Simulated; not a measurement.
How long does B3LYP take for CHSeSi?

CHSeSi has 4 atoms, and is taken here as neutral and with spin multiplicity 2. A run at the B3LYP-D4/def2-TZVPP level (135 basis functions) needed 36 s, on 2 threads of an Intel Xeon Platinum 8259CL (Cascade Lake). Every run below took under five minutes.

Neighbour distances: Si–Se 2.28 Å, C–Se 1.90 Å, Se–H 1.49 Å. Single points, run with an electronic-structure code. Settings: def2-TZVPP (135 functions); unrestricted. Each one ran with 2 threads of an Intel Xeon Platinum 8259CL (Cascade Lake).

Method     Energy (hartree)  Wall time
PBE-D4     −2728.95946       26 s
r²SCAN-D4  −2729.45034       44 s
B3LYP-D4   −2729.56422       36 s
PBE0-D4    −2729.05217       35 s
ωB97M-V    −2729.31952       1.7 min

No ratio to PBE-D4 is drawn for the higher levels, because of searches for a lower state. ⟨S²⟩ of the unrestricted determinant reaches 1.78, against 0.75 for a pure spin state.

The B3LYP-D4 run was launched with:
    dft run in.yaml --threads 2 --pin off --events-out ev --progress --plain --max-ram 4352MiB

Times are wall-clock times, each measured once on a host shared with other jobs, which makes it rough. The times of the program are those of a development build of December 2026. Unless noted, its times include a search for a lower state from other starts. Results belong to these settings; their convergence is not shown here.
